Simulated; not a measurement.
# SnNHO: results and run times by method

SnNHO (SMILES [NH]1[O][Sn]1) has 4 atoms, and is taken here as neutral and with spin multiplicity 1. A run at the CCSD(T)/def2-TZVPP level (126 basis functions) took 14 s, on 1 thread of an Intel Xeon 6975P-C (Granite Rapids). Every run below took under a minute.

Neighbour distances: Sn–O 2.02 Å, Sn–N 2.12 Å, N–O 1.47 Å, N–H 1.03 Å. Single points, run with an electronic-structure code. Settings: core potential. Each run used 1 thread of an Intel Xeon 6975P-C (Granite Rapids).
- PBE0 (def2-TZVPD, 142 functions; also forces): 2.4 s; energy −344.72592 hartree, HOMO–LUMO gap 3.23 eV, dipole 4.14 D
- CCSD(T) (def2-TZVPP, 126 functions; 6 frozen orbitals): 14 s; energy −343.98887 hartree, correlation energy −0.78910 hartree

No cost ratio is given, since the runs differ in settings.

Another geometry was used too. Neighbour distances: Sn–O 2.01 Å, Sn–N 2.05 Å, N–O 1.48 Å, N–H 1.02 Å. Single point, run with an electronic-structure code. Settings: def2-SVP (59 functions); no search from other starts; core potential. r²SCAN-D4 took 1.5 s on 1 thread of an Arm Neoverse V1. Result: energy −344.69844 hartree.

The CCSD(T)/def2-TZVPP run was launched with `dft run input.yaml --threads 1 --pin off --max-ram 2610MiB --events-out events.jsonl --progress --plain --runs-dir runs`.

Each time is the wall time of a single run on a shared host, where other jobs can slow it. The times of the program are those of a development build of December 2026. Unless noted, its times include a search for a lower state from other starts. Results belong to these settings; their convergence is not shown here.
